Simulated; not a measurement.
C3H3BFNS at 3 levels of theory: results, times and hardware

C3H3BFNS (SMILES Bc1ncsc1F) has 10 atoms, and is taken here as neutral and with spin multiplicity 1. A run at the CCSD(T)/def2-SVP level (117 basis functions) finished in 11 s, on 2 threads of an Intel Xeon 6975P-C (Granite Rapids). Every run below took under a minute.

Neighbour distances include: C–S 1.73 to 1.77 Å, C–F 1.32 Å, C–N 1.29 to 1.39 Å, C–C 1.39 Å. Single points, computed with an electronic-structure code. Hardware for each run: 2 threads of an Intel Xeon 6975P-C (Granite Rapids).

Method   Basis                       Energy (hartree)  Correlation energy (hartree)  Wall time  Notes
MP2      def2-TZVPP (270 functions)  −692.70858        −1.17888                      6.9 s      11 frozen orbitals
CCSD(T)  def2-SVP (117 functions)    −692.05767        −1.01465                      11 s       11 frozen orbitals

No ratio is drawn from the two times, since the runs differ in settings.

Another geometry was used too. Neighbour distances include: C–S 1.72 to 1.75 Å, C–F 1.32 Å, C–N 1.27 to 1.37 Å, C–C 1.38 Å. Single point, computed with an electronic-structure code. Settings: def2-SVP (117 functions); no search from other starts. r²SCAN-D4 took 1.7 s on 2 threads of an Intel Xeon 6975P-C (Granite Rapids). Result: energy −693.18712 hartree, HOMO–LUMO gap 4.13 eV.

The CCSD(T)/def2-SVP run was launched with:
    dft run input.yaml --threads 2 --pin off --max-ram 5220MiB --events-out events.jsonl --progress --plain --runs-dir runs

Times are wall-clock times, each measured once on a host shared with other jobs, which makes it rough. The times of the program are those of a development build of December 2026. Unless noted, its times include a search for a lower state from other starts. Results belong to these settings; their convergence is not shown here.
